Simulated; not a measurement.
# Timings for CuSiH2SF: PBE0, CCSD(T) and more

CuSiH2SF has 6 atoms, and is taken here with a charge of +1 and with spin multiplicity 2. A run at the CCSD(T)/def2-SVP level (91 basis functions) took 33 s, on 2 threads of an Arm Neoverse V1.

Neighbour distances include: Cu–S 2.22 Å, Cu–Si 2.97 Å, Cu–F 2.35 Å, Si–S 2.20 Å. Single points, run with an electronic-structure code. Settings: unrestricted. Each run used 2 threads of an Arm Neoverse V1.

| Method | Basis | Energy (hartree) | Correlation energy (hartree) | Wall time | Notes |
| --- | --- | --- | --- | --- | --- |
| PBE0 | def2-TZVPD (195 functions) | −2428.52180 | – | 22 s | also forces |
| MP2 | def2-TZVPP (207 functions) | −2427.27168 | −1.34333 | 43 s | 16 frozen orbitals |
| CCSD(T) | def2-SVP (91 functions) | −2426.09752 | −0.77033 | 33 s | 16 frozen orbitals |

No ratio to PBE0/def2-TZVPD is drawn for MP2/def2-TZVPP or CCSD(T)/def2-SVP, since the runs differ in settings.

The CCSD(T)/def2-SVP run was launched with `dft run input.yaml --threads 2 --pin off --max-ram 4350MiB --events-out events.jsonl --progress --plain --runs-dir runs`.

Each time is the wall time of a single run on a shared host, where other jobs can slow it. The program was a development build of December 2026, and later builds may differ in speed. Unless noted, its times include a search for a lower state from other starts. The results hold for the settings shown, and need not be converged.
